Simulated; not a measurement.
# How long does HSE06 take for In18Al2N20?

The system is an interface cell of composition In18Al2N20. A run at the HSE06 level (40 atoms, 3×4×1 k mesh) took 43 s, on one NVIDIA GB300 GPU and 8 threads of an Arm Neoverse V2. Every run below took under a minute.

Cell: 40 atoms, edges of 5.661, 3.537 and 30.149 Å, angles of 90°. Single point with forces, populations and analysis of states, computed with an electronic-structure code. Settings: plane waves to 420 eV with PAW; a 3×4×1 k mesh; no spin polarisation. HSE06 took 43 s on one NVIDIA GB300 GPU and 8 threads of an Arm Neoverse V2. Result: gap 0.90 eV, largest force 0.191 eV/Å.

Another structure of this composition, at the start: 40 atoms, edges of 5.661, 3.537 and 29.989 Å, angles of 90°. Relaxation of the atoms and part of the cell, computed with an electronic-structure code. Further output: populations. Settings: plane waves to 420 eV with PAW; a 4×6×1 k mesh; no spin polarisation. PBEsol took 22 s on one NVIDIA GB300 GPU and 8 threads of an Arm Neoverse V2. Result: gap 0.01 eV.

The HSE06 run was launched with `dft run in.yaml --threads 8 --pin off --max-ram 118750MiB --runs-dir r --events-out ev --progress --plain --backend cuda --devices 0,`.

Each time is the wall time of a single run on a host shared with other jobs, which makes it rough. Other jobs may have used the GPU too. The program was a development build of December 2026, and later builds may differ in speed. Gaps lie between the cell's highest filled and lowest empty level on the k mesh. Results belong to these settings; their convergence is not shown here.
